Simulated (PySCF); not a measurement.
# How long does PBE0 take for CH12B2P2Si?

CH12B2P2Si has 18 atoms, and is taken here as neutral and with spin multiplicity 1. A TDDFT calculation at the PBE0/def2-SVPD level (228 basis functions) finished in 40 s in PySCF, on 1 thread of an Arm Neoverse V2.

Neighbour distances include: P–P 2.66 Å, Si–C 1.90 Å, B–P 1.95 to 1.98 Å, B–C 1.61 Å. TDDFT calculations with polarisability, computed with PySCF 2.14.0 (with in-house routines). Settings: density fitting. Each run used 1 thread of an Arm Neoverse V2.

| Method | Basis | Lowest singlet excitation (eV) | HOMO–LUMO gap (eV) | Wall time | Notes |
| --- | --- | --- | --- | --- | --- |
| KT2 | cc-pVDZ (156 functions) | 5.38 | 5.23 | 25 s | 1 singlet and 5 triplets |
| B97-2 | pcseg-1 (156 functions) | 5.96 | 6.97 | 29 s | 6 singlets and 2 triplets |
| PBE0 | def2-SVPD (228 functions) | 5.88 | 7.11 | 40 s | 6 singlets and 2 triplets; also fields on a grid |

No ratio to KT2/cc-pVDZ is drawn for B97-2/pcseg-1 or PBE0/def2-SVPD, since the runs differ in settings.

Times are wall-clock times, each measured once on a host shared with other jobs, which makes it rough. The results hold for the settings shown, and need not be converged.
